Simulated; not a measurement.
# What HF and r²SCAN cost for CH6S2SeSi

CH6S2SeSi (SMILES C[Se]SS[SiH3]) has 11 atoms, and is taken here as neutral and with spin multiplicity 1. A run at the r²SCAN-D4/def2-SVP level (130 basis functions) took 2.9 s, on 2 threads of an Arm Neoverse V2. Every run below took under ten seconds.

Neighbour distances include: Se–S 2.17 Å, C–Se 1.96 Å, S–S 2.07 Å, Si–S 2.16 Å. Single points, computed with an electronic-structure code. Each run used 2 threads of an Arm Neoverse V2.
- r²SCAN-D4 (def2-SVP, 130 functions; no search from other starts): 2.9 s; energy −3528.39861 hartree
- HF (STO-3G, 56 functions): 0.34 s; energy −3486.44901 hartree

No cost ratio is given, since the runs differ in settings.

The r²SCAN-D4/def2-SVP run was launched with `dft run input.yaml --threads 2 --pin off --max-ram 4350MiB --events-out events.jsonl --progress --plain --runs-dir runs`.

Times are wall-clock times, each measured once on a host shared with other jobs, which makes it rough. The program was a development build of December 2026, and later builds may differ in speed. Unless noted, its times include a search for a lower state from other starts. Results belong to these settings; their convergence is not shown here.
